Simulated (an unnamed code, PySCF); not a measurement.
# Timings for C3H9AlF2O: r²SCAN, CCSD(T) and more

C3H9AlF2O (SMILES FCC[O+]([AlH3-])CF) has 16 atoms, and is taken here as neutral and with spin multiplicity 1. A run at the CCSD(T)/def2-SVP level (147 basis functions) needed 37 s in the unnamed code, on 4 threads of an Arm Neoverse V1.

Neighbour distances include: Al–O 2.02 Å, C–F 1.36 to 1.39 Å, C–O 1.41 to 1.45 Å, C–C 1.51 Å. Single points, computed with the unnamed code. Each run used 4 threads of an Arm Neoverse V1.

| Method | Basis | Energy (hartree) | Correlation energy (hartree) | Wall time | Notes |
| --- | --- | --- | --- | --- | --- |
| MP2 | def2-TZVPP (354 functions) | −635.99790 | −1.34524 | 9.6 s | 11 frozen orbitals |
| CCSD(T) | def2-SVP (147 functions) | −635.24175 | −1.14298 | 37 s | 11 frozen orbitals |

No cost ratio is given, since the runs differ in settings.

Another geometry was used too. Neighbour distances include: Al–O 1.91 Å, C–F 1.36 to 1.37 Å, C–O 1.38 to 1.42 Å, C–C 1.53 Å. NMR calculation with field gradients, computed with PySCF 2.14.0 (with in-house routines). Settings: pcSseg-1 (171 functions); density fitting; PBE0. Result: mean C shielding 98.5 ppm, mean H shielding 26.81 ppm, HOMO–LUMO gap 7.85 eV.

Another geometry was used too. Neighbour distances include: Al–O 1.89 Å, C–F 1.36 to 1.37 Å, C–O 1.38 to 1.42 Å, C–C 1.52 Å. Single point, computed with the unnamed code. Settings: def2-SVP (147 functions); no search from other starts. r²SCAN-D4 took 2.1 s on 4 threads of an Arm Neoverse V1. Result: energy −636.43636 hartree.

The CCSD(T)/def2-SVP run was launched with `dft run input.yaml --threads 4 --pin off --max-ram 7830MiB --events-out events.jsonl --progress --plain --runs-dir runs`.

Each time is the wall time of a single run on a host shared with other jobs, which makes it rough. The times of the unnamed code are those of a development build of December 2026. Unless noted, its times include a search for a lower state from other starts. Results belong to these settings; their convergence is not shown here.
